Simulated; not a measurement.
Timings for Sn22H28: PBE and PBE0

Sn22H28 has 50 atoms, and is taken here as neutral and with spin multiplicity 3, which need not be its ground state. A run at the PBE0-D4/def2-TZVP level (1268 basis functions) took 57 s, on one NVIDIA H100 GPU and 11 threads of an AMD EPYC 7R13 (Zen 3). Every run below took under a minute.

Neighbour distances: Sn–Sn 2.82 to 2.83 Å, Sn–H 1.74 to 1.75 Å. Single points, run with an electronic-structure code. Settings: def2-TZVP (1268 functions); unrestricted; no search from other starts; density fitting; core potential. Each one ran with one NVIDIA H100 GPU and 11 threads of an AMD EPYC 7R13 (Zen 3).

Method   Energy (hartree)  Wall time  Notes
PBE-D4   −4731.95987       26 s       started from an earlier run
PBE0-D4  −4732.18057       57 s

No cost ratio is given, since the runs differ in settings.

The PBE0-D4 run was launched with:
    dft run in.yaml --threads 11 --pin off --events-out ev --progress --plain --max-ram 110592MiB --backend cuda --devices 0, --max-vram 75GiB

Each time is the wall time of a single run on a shared host, where other jobs can slow it. The times of the program are those of a development build of December 2026. Results belong to these settings; their convergence is not shown here.
